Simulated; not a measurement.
# Timings for C3H4F3: r²SCAN and PBE0

C3H4F3 (SMILES FCC[C+](F)F) has 10 atoms, and is taken here with a charge of +1 and with spin multiplicity 3, which need not be its ground state. A run at the PBE0/def2-SVPD level (161 basis functions) needed 21 s, on 2 threads of an Intel Xeon Platinum 8488C (Sapphire Rapids). Every run below took under a minute.

Neighbour distances: C–F 1.25 to 1.35 Å, C–C 1.44 to 1.59 Å, C–H 1.10 Å. Single point, run with an electronic-structure code. Settings: def2-SVPD (161 functions); unrestricted. PBE0 took 21 s on 2 threads of an Intel Xeon Platinum 8488C (Sapphire Rapids). Result: energy −415.00543 hartree.

Another geometry was used too. Neighbour distances: C–F 1.27 to 1.34 Å, C–C 1.42 to 1.60 Å, C–H 1.10 Å. Single point, computed with an electronic-structure code. Settings: def2-SVP (104 functions); unrestricted; no search from other starts. r²SCAN-D4 took 3.6 s on 2 threads of an Intel Xeon Platinum 8488C (Sapphire Rapids). Result: energy −415.21565 hartree.

The PBE0/def2-SVPD run was launched with `dft run input.yaml --threads 2 --pin off --max-ram 4350MiB --events-out events.jsonl --progress --plain --runs-dir runs`.

Each time is the wall time of a single run on a shared host, where other jobs can slow it. The program was a development build of December 2026, and later builds may differ in speed. Unless noted, its times include a search for a lower state from other starts. Results belong to these settings; their convergence is not shown here.
